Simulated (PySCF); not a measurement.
# How long does B3LYP take for GdH4O2?

GdH4O2 has 7 atoms, and is taken here with a charge of +3 and with spin multiplicity 1. A run at the B3LYP level (81 basis functions) finished in 3.6 s in PySCF, on 2 threads of an Intel Xeon 6975P-C (Granite Rapids), building on an earlier run. Every run below took under ten seconds.

Neighbour distances: Gd–O 2.24 Å, O–H 1.01 Å. Single points with forces, computed with PySCF 2.14.0. Settings: Gd lcecp-1-SVP with ECP53, O def2-SVP, H def2-SVP (81 functions); density fitting; 7 f electrons in the core, outside the multiplicity; started from an earlier run. Each run used 2 threads of an Intel Xeon 6975P-C (Granite Rapids).

| Method | Energy (hartree) | HOMO–LUMO gap (eV) | Wall time |
| --- | --- | --- | --- |
| revPBE | −187.43785 | 5.12 | 3.6 s |
| TPSS | −187.46703 | 5.41 | 4.6 s |
| HF | −186.31330 | 15.88 | 1.1 s |
| B3LYP | −187.46089 | 7.19 | 3.6 s |

No ratio to revPBE is drawn for TPSS or B3LYP, because of a start from an earlier run.

The B3LYP run was launched with `OMP_NUM_THREADS=2 python run.py`.

Times are wall-clock times, each measured once on a shared host, where other jobs can slow it. Results belong to these settings; their convergence is not shown here.
